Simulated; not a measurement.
# How long does B3LYP take for Si2O5?

Si2O5 has 7 atoms, and is taken here as neutral and with spin multiplicity 3, which need not be its ground state. A run at the B3LYP-D4/def2-TZVPD level (286 basis functions) finished in 15 s, on 4 threads of an Intel Xeon Platinum 8488C (Sapphire Rapids), building on an earlier run.

Neighbour distances: Si–O 1.58 to 1.66 Å. Single points, run with an electronic-structure code. Settings: def2-TZVPD (286 functions); unrestricted; no search from other starts. Hardware for each run: 4 threads of an Intel Xeon Platinum 8488C (Sapphire Rapids).
- PBE-D4 (started from an earlier run): 4.8 s; energy −954.69400 hartree
- B3LYP-D4 (started from an earlier run): 15 s; energy −955.38497 hartree
- PBE0-D4: 23 s; energy −954.68967 hartree

No ratio to PBE-D4 is drawn for B3LYP-D4 or PBE0-D4, because of different settings or a start from an earlier run.

The B3LYP-D4 run was launched with `dft run in.yaml --threads 4 --pin off --events-out ev --progress --plain --max-ram 4787MiB`.

Times are wall-clock times, each measured once on a host shared with other jobs, which makes it rough. The times of the program are those of a development build of December 2026. Results belong to these settings; their convergence is not shown here.
